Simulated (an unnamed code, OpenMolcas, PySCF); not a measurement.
# Timings for C5H8: BLYP, ωB97X and more

C5H8 has 13 atoms, and is taken here with a charge of −1 and with spin multiplicity 2. A run at the ωB97X-D3(BJ)/ma-def2-TZVP level (223 basis functions) took 33 s in PySCF, on 1 thread of an Intel Xeon 6975P-C (Granite Rapids).

Neighbour distances: C–C 1.32 to 1.51 Å, C–H 1.08 Å. Single point, run with OpenMolcas 26.06. Settings: ANO-S-VDZ (61 functions); restricted open-shell; CCSD(T) (5 frozen orbitals). Result: energy −194.22285 hartree.

Another geometry was used too. Neighbour distances: C–C 1.34 to 1.51 Å, C–H 1.09 to 1.10 Å. Single point, computed with PySCF 2.14.0 (with in-house routines). Settings: ma-def2-TZVP (223 functions); unrestricted; density fitting; continuum solvent, acetonitrile. ωB97X-D3(BJ) took 33 s on 1 thread of an Intel Xeon 6975P-C (Granite Rapids). Result: energy −195.48112 hartree.

Another geometry was used too. Neighbour distances: C–C 1.33 to 1.51 Å, C–H 1.08 to 1.09 Å. Single point, run with the unnamed code. Settings: x2c-TZVPPall (267 functions); unrestricted; BLYP-D3(BJ)-ATM. Result: energy −195.27062 hartree.

The CCSD(T)/ANO-S-VDZ run was launched with `pymolcas job.input > job.log`.

Each time is the wall time of a single run on a host shared with other jobs, which makes it rough. Results belong to these settings; their convergence is not shown here.
